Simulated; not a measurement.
# The cost of calculations on Ge2H4O6

Ge2H4O6 has 12 atoms, and is taken here as neutral and with spin multiplicity 1. A run at the CCSD(T)/def2-SVP level (168 basis functions) finished in 1.9 min, on 4 threads of an Arm Neoverse V1, building on an earlier run. Every run below took under five minutes.

Neighbour distances: Ge–O 1.77 to 2.27 Å, O–O 1.36 to 1.48 Å, Ge–H 1.53 Å, O–H 0.97 Å. Single points, run with an electronic-structure code. Settings: no search from other starts; started from an earlier run. Each one ran with 4 threads of an Arm Neoverse V1.

| Method | Basis | Energy (hartree) | Correlation energy (hartree) | HOMO–LUMO gap (eV) | Dipole (D) | Wall time | Notes |
| --- | --- | --- | --- | --- | --- | --- | --- |
| BLYP-D4 | def2-TZVP (306 functions) | −4607.92095 | – | 4.17 | – | 4.6 s |  |
| PBE-D4 | def2-TZVP (306 functions) | −4606.75645 | – | 4.16 | 3.21 | 5.5 s | also forces |
| B97M-V | def2-TZVP (306 functions) | −4606.89574 | – | 4.83 | – | 16 s |  |
| r²SCAN-D4 | def2-TZVP (306 functions) | −4607.58812 | – | 4.67 | – | 9.5 s |  |
| PBE0-D4 | def2-TZVP (306 functions) | −4606.81208 | – | 6.55 | – | 10 s |  |
| CCSD(T) | def2-SVP (168 functions) | −4602.77314 | −1.64967 | – | – | 1.9 min | 24 frozen orbitals |

No ratio to PBE-D4/def2-TZVP is drawn for the higher levels, since the runs differ in settings.

The CCSD(T)/def2-SVP run was launched with `dft run in.yaml --threads 4 --pin off --events-out ev --progress --plain --max-ram 4787MiB`.

Times are wall-clock times, each measured once on a shared host, where other jobs can slow it. The times of the program are those of a development build of December 2026. Results belong to these settings; their convergence is not shown here.
